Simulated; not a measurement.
# Timings for AgInS2: PBE, HSE06 and more

The system is a crystal of composition AgInS2. A run at the HSE06 level (4 atoms, 4×4×4 k mesh) took 30 s, on 2 threads of an Intel Xeon Platinum 8559C (Emerald Rapids). Every run below took under a minute.

Cell: 4 atoms, space group P4/mmm, edges of 3.845, 3.845 and 5.324 Å, angles of 90°, 19.67 Å³ per atom. Single points with forces and stress, computed with an electronic-structure code. Settings: no spin polarisation. Hardware for each run: 2 threads of an Intel Xeon Platinum 8559C (Emerald Rapids).

| Method | Basis | k mesh | Gap (eV) | Pressure (GPa) | Wall time | Notes |
| --- | --- | --- | --- | --- | --- | --- |
| PBE | PAW, 420 eV | 6×6×6 | none | 2.0 | 4.0 s | also bands on a path |
| r²SCAN | PAW, 500 eV | 6×6×6 | none | 0.2 | 4.4 s | also bands on a path |
| HSE06 | PAW, 420 eV | 4×4×4 | none | 0.0 | 30 s | also fields on a grid |

No ratio to PBE is drawn for r²SCAN or HSE06, since the runs differ in settings.

Starting cell: 4 atoms, space group P4/mmm, edges of 3.880, 3.880 and 5.358 Å, angles of 90°, 20.17 Å³ per atom. Relaxation of cell and atoms, run with an electronic-structure code. Settings: plane waves to 500 eV with PAW; a 6×6×4 k mesh; no spin polarisation. r²SCAN took 14 s on 2 threads of an Intel Xeon Platinum 8559C (Emerald Rapids). Result: relaxed volume 19.67 Å³/atom, no gap.

The HSE06 run was launched with `dft run input.yaml --threads 2 --pin off --max-ram 2211MiB --backend cpu --events-out ev --progress --plain --runs-dir out`.

Times are wall-clock times, each measured once on a host shared with other jobs, which makes it rough. The times of the program are those of a development build of December 2026. Results belong to these settings; their convergence is not shown here.
